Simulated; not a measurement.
Timings for C4H6BrFSi: r²SCAN, CCSD(T) and more

C4H6BrFSi (SMILES FC1C=CC[SiH]1Br) has 13 atoms, and is taken here as neutral and with spin multiplicity 1. A run at the CCSD(T)/def2-SVP level (150 basis functions) took 46 s, on 4 threads of an Arm Neoverse V1. Every run below took under a minute.

Neighbour distances include: Si–Br 2.24 Å, Si–C 1.90 to 1.93 Å, C–F 1.39 Å, C–C 1.34 to 1.51 Å. Single points, run with an electronic-structure code. Hardware for each run: 4 threads of an Arm Neoverse V1.

Method   Basis                       Energy (hartree)  Correlation energy (hartree)  Wall time  Notes
MP2      def2-TZVPP (329 functions)  −3117.17879       −1.28527                      12 s       19 frozen orbitals
CCSD(T)  def2-SVP (150 functions)    −3116.29829       −1.12171                      46 s       19 frozen orbitals

No cost ratio is given, since the runs differ in settings.

Another geometry was used too. Neighbour distances include: Si–Br 2.21 Å, Si–C 1.90 to 1.92 Å, C–F 1.39 Å, C–C 1.32 to 1.50 Å. Single point, computed with an electronic-structure code. Settings: def2-SVP (150 functions); no search from other starts. r²SCAN-D4 took 2.7 s on 4 threads of an Arm Neoverse V1. Result: energy −3118.78686 hartree.

The CCSD(T)/def2-SVP run was launched with:
    dft run input.yaml --threads 4 --pin off --max-ram 7830MiB --events-out events.jsonl --progress --plain --runs-dir runs

Each time is the wall time of a single run on a shared host, where other jobs can slow it. The program was a development build of December 2026, and later builds may differ in speed. Unless noted, its times include a search for a lower state from other starts. Results belong to these settings; their convergence is not shown here.
